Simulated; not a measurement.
Timings for In16AlO24: PBE and HSE06

The system is a supercell of composition In16AlO24 with a charge of +2 per cell. A run at the HSE06 level (41 atoms, 1×1×1 shifted k mesh) took 85 s, on 8 threads of an Intel Xeon 6975P-C (Granite Rapids), building on an earlier run. Every run below took under five minutes.

Cell: 41 atoms, edges of 8.911 Å, angles of 109.5°, 13.28 Å³ per atom. Single points with forces, populations, field gradients and analysis of states, run with an electronic-structure code. Settings: plane waves to 420 eV with PAW; spin-polarised; total moment held; started from an earlier run. Each run used 8 threads of an Intel Xeon 6975P-C (Granite Rapids).

Method  k mesh         Gap (eV)  Largest force (eV/Å)  Net moment (μB)  Wall time
PBE     2×2×2 shifted  none      0.625                 1.00             19 s
HSE06   1×1×1 shifted  1.25      0.241                 1.00             85 s

No ratio is drawn from the two times, since the runs differ in settings.

The HSE06 run was launched with:
    dft run input.yaml --threads 8 --pin off --max-ram 18841MiB --backend cpu --events-out ev --progress --plain --runs-dir out

Each time is the wall time of a single run on a shared host, where other jobs can slow it. The program was a development build of December 2026, and later builds may differ in speed. With spin, its times can include a search for a lower state. Gaps lie between the cell's highest filled and lowest empty level on the k mesh. The 1×1×1 mesh is coarse, and a denser one would cost more. Results belong to these settings; their convergence is not shown here.
